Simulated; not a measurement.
# C4H7ClGe at 2 levels of theory: results, times and hardware

C4H7ClGe (SMILES C#[C][GeH]([Cl])[CH2]C) has 13 atoms, and is taken here as neutral and with spin multiplicity 1. A run at the r²SCAN-D4/def2-SVP level (141 basis functions) needed 2.4 s, on 4 threads of an Arm Neoverse V1. Every run below took under ten seconds.

Neighbour distances include: Ge–Cl 2.11 Å, Ge–C 1.91 to 2.00 Å, C–C 1.20 to 1.52 Å, Ge–H 1.52 Å. Single points, run with an electronic-structure code. Each one ran with 4 threads of an Arm Neoverse V1.

| Method | Basis | Energy (hartree) | Wall time | Notes |
| --- | --- | --- | --- | --- |
| r²SCAN-D4 | def2-SVP (141 functions) | −2693.16787 | 2.4 s | no search from other starts |
| HF | STO-3G (54 functions) | −2660.04926 | 0.26 s |  |

No cost ratio is given, since the runs differ in settings.

The r²SCAN-D4/def2-SVP run was launched with `dft run input.yaml --threads 4 --pin off --max-ram 7830MiB --events-out events.jsonl --progress --plain --runs-dir runs`.

Times are wall-clock times, each measured once on a host shared with other jobs, which makes it rough. The times of the program are those of a development build of December 2026. Unless noted, its times include a search for a lower state from other starts. Results belong to these settings; their convergence is not shown here.
